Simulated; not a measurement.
# How long does r²SCAN take for Sc2S?

The system is a crystal of composition Sc2S. A run at the r²SCAN level (3 atoms, 12×12×12 k mesh) needed 50 s, on 1 thread of an Arm Neoverse N1. Every run below took under five minutes.

Starting cell: 3 atoms, space group R-3m, edges of 6.011 Å, angles of 34.4°, 20.66 Å³ per atom. Relaxation of cell and atoms, run with an electronic-structure code. Settings: plane waves to 420 eV with PAW; a 12×12×12 k mesh; no spin polarisation. PBE took 2.1 min on 1 thread of an Arm Neoverse N1. Result: relaxed volume 20.65 Å³/atom, no gap.

Another cell: 3 atoms, space group R-3m, edges of 5.998 Å, angles of 34.6°, 20.65 Å³ per atom. Single point with forces and stress, computed with an electronic-structure code. Settings: plane waves to 500 eV with PAW; a 12×12×12 k mesh; no spin polarisation. r²SCAN took 50 s on 1 thread of an Arm Neoverse N1. Result: no gap, pressure −0.2 GPa, largest force 0.006 eV/Å.

The r²SCAN run was launched with `dft run input.yaml --threads 1 --pin off --max-ram 2560MiB --backend cpu --events-out ev --progress --plain --runs-dir out`.

Times are wall-clock times, each measured once on a host shared with other jobs, which makes it rough. The program was a development build of December 2026, and later builds may differ in speed. Results belong to these settings; their convergence is not shown here.
